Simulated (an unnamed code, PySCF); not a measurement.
# What r²SCAN cost for C4H8SeSi

C4H8SeSi (SMILES CC1=CC[SiH]1[SeH]) has 14 atoms, and is taken here as neutral and with spin multiplicity 1.

Neighbour distances include: Si–Se 2.30 Å, Si–C 1.89 to 1.93 Å, C–C 1.34 to 1.50 Å, Se–H 1.43 Å. Single points, run with the unnamed code. Hardware for each run: 4 threads of an Arm Neoverse V1.

| Method | Basis | Energy (hartree) | Wall time | Notes |
| --- | --- | --- | --- | --- |
| r²SCAN-D4 | def2-SVP (146 functions) | −2847.64822 | 2.4 s | no search from other starts |
| HF | STO-3G (55 functions) | −2813.43196 | 0.26 s |  |

No cost ratio is given, since the runs differ in settings.

Another geometry was used too. Neighbour distances include: Si–Se 2.30 Å, Si–C 1.90 to 1.93 Å, C–C 1.34 to 1.50 Å, Se–H 1.43 Å. NMR calculation with field gradients and fields on a grid, run with PySCF 2.14.0 (with in-house routines). Settings: pcSseg-1 (173 functions); density fitting; PBE0. Result: mean C shielding 96.4 ppm, mean H shielding 28.84 ppm, HOMO–LUMO gap 6.51 eV.

The r²SCAN-D4/def2-SVP run was launched with `dft run input.yaml --threads 4 --pin off --max-ram 7830MiB --events-out events.jsonl --progress --plain --runs-dir runs`.

Times are wall-clock times, each measured once on a shared host, where other jobs can slow it. The unnamed code was a development build of December 2026, and later builds may differ in speed. Unless noted, its times include a search for a lower state from other starts. Results belong to these settings; their convergence is not shown here.
